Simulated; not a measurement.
# The cost of calculations on RuIn15O24

The system is a supercell of composition RuIn15O24 with a charge of +1 per cell. A run at the HSE06 level (40 atoms, 1×1×1 shifted k mesh) took 3.6 min, on 8 threads of an Arm Neoverse V2, building on an earlier run.

Cell: 40 atoms, edges of 8.910 Å, angles of 109.5°, 13.61 Å³ per atom. Single points with forces, run with an electronic-structure code. Settings: a 1×1×1 shifted k mesh; spin-polarised; total moment held. Each one ran with 8 threads of an Arm Neoverse V2.

| Method | Basis | Gap (eV) | Largest force (eV/Å) | Net moment (μB) | Wall time | Notes |
| --- | --- | --- | --- | --- | --- | --- |
| PBE | PAW (an earlier set), 550 eV | 0.33 | 0.030 | 2.00 | 17 s |  |
| r²SCAN | PAW (an earlier set), 500 eV | 0.86 | 0.128 | 2.00 | 20 s |  |
| HSE06 | PAW (an earlier set), 420 eV | 2.42 | 0.126 | 2.00 | 3.6 min | started from an earlier run; also populations, field gradients and analysis of states |

No ratio to PBE is drawn for r²SCAN or HSE06, since the runs differ in settings.

The HSE06 run was launched with `dft run input.yaml --threads 8 --pin off --max-ram 18841MiB --backend cpu --events-out ev --progress --plain --runs-dir out`.

Each time is the wall time of a single run on a host shared with other jobs, which makes it rough. The program was a development build of December 2026, and later builds may differ in speed. With spin, its times can include a search for a lower state. Gaps lie between the cell's highest filled and lowest empty level on the k mesh. The 1×1×1 mesh is coarse, and a denser one would cost more. Results belong to these settings; their convergence is not shown here.
